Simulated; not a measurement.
# Si2NH4 at 6 levels of theory: results, times and hardware

Si2NH4 has 7 atoms, and is taken here as neutral and with spin multiplicity 2. A run at the CCSD(T)/def2-TZVPP level (171 basis functions) needed 26 s, on 2 threads of an Intel Xeon 6975P-C (Granite Rapids). Every run below took under a minute.

Neighbour distances: Si–N 1.59 to 1.64 Å, Si–H 1.48 to 1.49 Å. Single points, run with an electronic-structure code. Settings: def2-TZVPP (171 functions); unrestricted. Each run used 2 threads of an Intel Xeon 6975P-C (Granite Rapids).
- PBE-D4: 1.6 s; energy −635.76264 hartree
- r²SCAN-D4: 2.5 s; energy −636.04522 hartree
- B3LYP-D4: 2.1 s; energy −636.18197 hartree
- PBE0-D4: 2.2 s; energy −635.81595 hartree
- ωB97M-V: 6.0 s; energy −636.05054 hartree
- CCSD(T) (11 frozen orbitals): 26 s; energy −635.11605 hartree, correlation energy −0.47815 hartree

No ratio to PBE-D4 is drawn for the higher levels, because of different settings or searches for a lower state.

The CCSD(T) run was launched with `dft run in.yaml --threads 2 --pin off --events-out ev --progress --plain --max-ram 4352MiB`.

Times are wall-clock times, each measured once on a shared host, where other jobs can slow it. The times of the program are those of a development build of December 2026. Unless noted, its times include a search for a lower state from other starts. The results hold for the settings shown, and need not be converged.
